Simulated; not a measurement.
AlSnH2O3Cl3 at 10 levels of theory: results, times and hardware

AlSnH2O3Cl3 has 10 atoms, and is taken here as neutral and with spin multiplicity 1. A run at the CCSD(T)/def2-TZVPP level finished in 4.1 min, on 8 threads of an Intel Xeon 6975P-C (Granite Rapids).

Neighbour distances: Sn–Cl 2.32 Å, Sn–O 1.93 Å, Al–O 1.69 to 1.71 Å, O–H 0.96 Å. Single points, run with an electronic-structure code. Settings: def2-TZVPP; core potential.

Method     Energy (hartree)  Dipole (D)  Wall time  Hardware                                              Notes
LDA        −2057.26407       2.34        2.9 s      8 threads, Intel Xeon Platinum 8259CL (Cascade Lake)  also forces
PBE-D4     −2063.78042       2.36        3.6 s      8 threads, Intel Xeon Platinum 8259CL (Cascade Lake)  also forces
B97M-V     −2064.22815       2.39        9.7 s      8 threads, Intel Xeon Platinum 8259CL (Cascade Lake)  also forces
r²SCAN-D4  −2064.57477       2.39        5.6 s      8 threads, Intel Xeon Platinum 8259CL (Cascade Lake)  also forces
B3LYP-D4   −2064.86294       2.30        7.3 s      8 threads, Intel Xeon Platinum 8259CL (Cascade Lake)  also forces
PBE0-D4    −2063.91529       2.32        8.0 s      8 threads, Intel Xeon Platinum 8259CL (Cascade Lake)  also forces
ωB97M-V    −2064.52846       2.27        14 s       8 threads, Intel Xeon Platinum 8259CL (Cascade Lake)  also forces
PBE-QIDH   −2063.34904       –           8.6 s      8 threads, Intel Xeon Platinum 8259CL (Cascade Lake)
MP2        −2061.69193       –           6.9 s      8 threads, Intel Xeon Platinum 8259CL (Cascade Lake)
CCSD(T)    −2061.79403       –           4.1 min    8 threads, Intel Xeon 6975P-C (Granite Rapids)

At the same numerical settings on the same kind of machine, r²SCAN-D4 took about 1.6 times as long as PBE-D4, and ωB97M-V about 4.0 times. No ratio to PBE-D4 is drawn for PBE-QIDH, MP2 or CCSD(T), since the runs differ in hardware or settings.

The CCSD(T) run was launched with:
    dft run input.yaml --threads 8 --pin off --max-ram 18432MiB --backend cpu --events-out ev --progress --plain --runs-dir out

Each time is the wall time of a single run on a shared host, where other jobs can slow it. The program was a development build of December 2026, and later builds may differ in speed. Unless noted, its times include a search for a lower state from other starts. The results hold for the settings shown, and need not be converged.
